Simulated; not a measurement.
# Timings for Si2H2F2: PBE, CCSD(T) and more

Si2H2F2 has 6 atoms, and is taken here as neutral and with spin multiplicity 1. A run at the CCSD(T)/def2-TZVPP level (174 basis functions) took 56 s, on 2 threads of an Arm Neoverse V2. Every run below took under a minute.

Neighbour distances: Si–Si 2.39 Å, Si–F 1.60 Å, Si–H 1.49 to 1.53 Å. Single points, run with an electronic-structure code. Settings: def2-TZVPP (174 functions). Each one ran with 2 threads of an Arm Neoverse V2.

| Method | Energy (hartree) | Correlation energy (hartree) | HOMO–LUMO gap (eV) | Wall time | Notes |
| --- | --- | --- | --- | --- | --- |
| PBE-D4 | −779.55314 | – | – | 1.6 s |  |
| r²SCAN-D4 | −779.90106 | – | – | 3.5 s |  |
| B3LYP-D4 | −780.09100 | – | – | 2.4 s |  |
| PBE0-D4 | −779.60559 | – | 3.24 | 2.3 s |  |
| ωB97M-V | −779.95340 | – | – | 8.0 s |  |
| CCSD(T) | −778.85131 | −0.76616 | – | 56 s | 12 frozen orbitals |

On like hardware and at like settings, r²SCAN-D4 took about 2.1 times as long as PBE-D4, ωB97M-V about 4.9 times and CCSD(T) about 34 times.

The CCSD(T) run was launched with `dft run in.yaml --threads 2 --pin off --events-out ev --progress --plain --max-ram 4352MiB`.

Times are wall-clock times, each measured once on a shared host, where other jobs can slow it. The program was a development build of December 2026, and later builds may differ in speed. Unless noted, its times include a search for a lower state from other starts. The results hold for the settings shown, and need not be converged.
